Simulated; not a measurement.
How long does CCSD(T) take for SiHOF?

SiHOF has 4 atoms, and is taken here as neutral and with spin multiplicity 1. A run at the CCSD(T)/def2-TZVPP level (118 basis functions) took 5.5 s, on 2 threads of an Arm Neoverse V2.

Neighbour distances: Si–O 1.51 Å, F–H 0.94 Å. No bond of normal length joins SiO and HF, which come within 1.66 Å. Single points, run with an electronic-structure code. Settings: def2-TZVPP (118 functions). Hardware for each run: 2 threads of an Arm Neoverse V2.

Method     Energy (hartree)  Correlation energy (hartree)  HOMO–LUMO gap (eV)  Wall time  Notes
PBE-D4     −464.95569        –                             –                   0.60 s
r²SCAN-D4  −465.16201        –                             –                   1.4 s
B3LYP-D4   −465.29873        –                             –                   0.75 s
PBE0-D4    −464.97086        –                             7.03                0.80 s
ωB97M-V    −465.21439        –                             –                   2.5 s
CCSD(T)    −464.55626        −0.63348                      –                   5.5 s      7 frozen orbitals

With matching settings and hardware, ωB97M-V took about 1.8 times as long as r²SCAN-D4, and CCSD(T) about 4.1 times. No ratio to r²SCAN-D4 is drawn for B3LYP-D4 or PBE0-D4, because of a very short run.

The CCSD(T) run was launched with:
    dft run in.yaml --threads 2 --pin off --events-out ev --progress --plain --max-ram 4352MiB

Each time is the wall time of a single run on a shared host, where other jobs can slow it. The times of the program are those of a development build of December 2026. Unless noted, its times include a search for a lower state from other starts. The results hold for the settings shown, and need not be converged.
